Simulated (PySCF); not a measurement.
# What KT2 and PBE0 cost for C4H10NS

C4H10NS (SMILES [H]N=CC[S+](C)C) has 16 atoms, and is taken here with a charge of +1 and with spin multiplicity 1. An NMR calculation at the PBE0/pcseg-1 level (138 basis functions) took 18 s in PySCF, on 1 thread of an Intel Xeon Platinum 8259CL (Cascade Lake). Every run below took under five minutes.

Neighbour distances include: C–S 1.81 to 1.84 Å, C–N 1.25 Å, C–C 1.49 Å, N–H 1.01 Å. NMR calculations, run with PySCF 2.14.0 (with in-house routines). Settings: density fitting. Each run used 1 thread of an Intel Xeon Platinum 8259CL (Cascade Lake).
- KT2 (aug-pcSseg-1, 253 functions; also field gradients and fields on a grid): 89 s; mean C shielding 112.2 ppm, mean H shielding 26.96 ppm, HOMO–LUMO gap 5.07 eV
- PBE0 (pcseg-1, 138 functions): 18 s; mean C shielding 122.1 ppm, mean H shielding 27.28 ppm, HOMO–LUMO gap 7.54 eV
- ωB97X-D (aug-cc-pVDZ, 232 functions): 51 s; mean C shielding 125.1 ppm, mean H shielding 27.32 ppm, HOMO–LUMO gap 11.17 eV

No ratio to KT2/aug-pcSseg-1 is drawn for PBE0/pcseg-1 or ωB97X-D/aug-cc-pVDZ, since the runs differ in settings.

Times are wall-clock times, each measured once on a host shared with other jobs, which makes it rough. Results belong to these settings; their convergence is not shown here.
